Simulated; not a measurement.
# HgCd7Te8 at 3 levels of theory: results, times and hardware

The system is a periodic cell of composition HgCd7Te8. A relaxation of cell and atoms at the r²SCAN level (16 atoms, 4×4×4 k mesh) needed 11 min, on 8 threads of an Arm Neoverse V2.

Starting cell: 16 atoms, space group P1, edges of 7.934, 7.934 and 9.162 Å, angles of 90°, 106.8° and 99.6°, 33.99 Å³ per atom. Relaxations of cell and atoms, run with an electronic-structure code. Further output: fields on a grid. Settings: no spin polarisation.

| Method | Basis | k mesh | Relaxed volume (Å³/atom) | Gap (eV) | Wall time | Hardware |
| --- | --- | --- | --- | --- | --- | --- |
| LDA | PAW (an earlier set), 420 eV | 6×6×4 | 32.96 | 0.41 | 16 min | 8 threads, AMD EPYC 7R43 (Zen 3) |
| PBEsol | PAW (an earlier set), 420 eV | 6×6×4 | 34.20 | 0.44 | 14 min | 8 threads, AMD EPYC 7R43 (Zen 3) |
| r²SCAN | PAW (an earlier set), 500 eV | 4×4×4 | 35.29 | 0.91 | 11 min | 8 threads, Arm Neoverse V2 |

No ratio to LDA is drawn for r²SCAN, since the runs differ in hardware and settings.

The r²SCAN run was launched with `dft run input.yaml --threads 8 --pin off --max-ram 22528MiB --backend cpu --events-out ev --progress --plain --runs-dir out`.

Times are wall-clock times, each measured once on a host shared with other jobs, which makes it rough. The program was a development build of December 2026, and later builds may differ in speed. Gaps are read on the k mesh, which can miss the band edges. Results belong to these settings; their convergence is not shown here.
